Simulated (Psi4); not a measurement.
How long does HSE06 take for C3H3N?

C3H3N (SMILES [CH2+][CH]C#N) has 7 atoms, and is taken here with a charge of +1 and with spin multiplicity 4, which need not be its ground state. A run at the HSE06/def2-SVPD level (104 basis functions) needed 99 s in Psi4, on 1 thread of an AMD EPYC 9R14 (Zen 4). Every run below took under five minutes.

Neighbour distances: C–N 1.14 Å, C–C 1.32 to 1.41 Å, C–H 1.09 to 1.10 Å. Single points with forces, computed with Psi4 1.11. Settings: unrestricted. Each one ran with 1 thread of an AMD EPYC 9R14 (Zen 4).

Method  Basis                      Energy (hartree)  Wall time  Notes
HF      3-21G (42 functions)       −168.29272        2.3 s
B3LYP   6-31G* (66 functions)      −170.24468        29 s       Cartesian functions
HSE06   def2-SVPD (104 functions)  −169.93004        99 s

No ratio to HF/3-21G is drawn for B3LYP/6-31G* or HSE06/def2-SVPD, since the runs differ in settings.

The HSE06/def2-SVPD run was launched with:
    psi4 -n 1 c3h3n.in c3h3n.out

Times are wall-clock times, each measured once on a host shared with other jobs, which makes it rough. The results hold for the settings shown, and need not be converged.
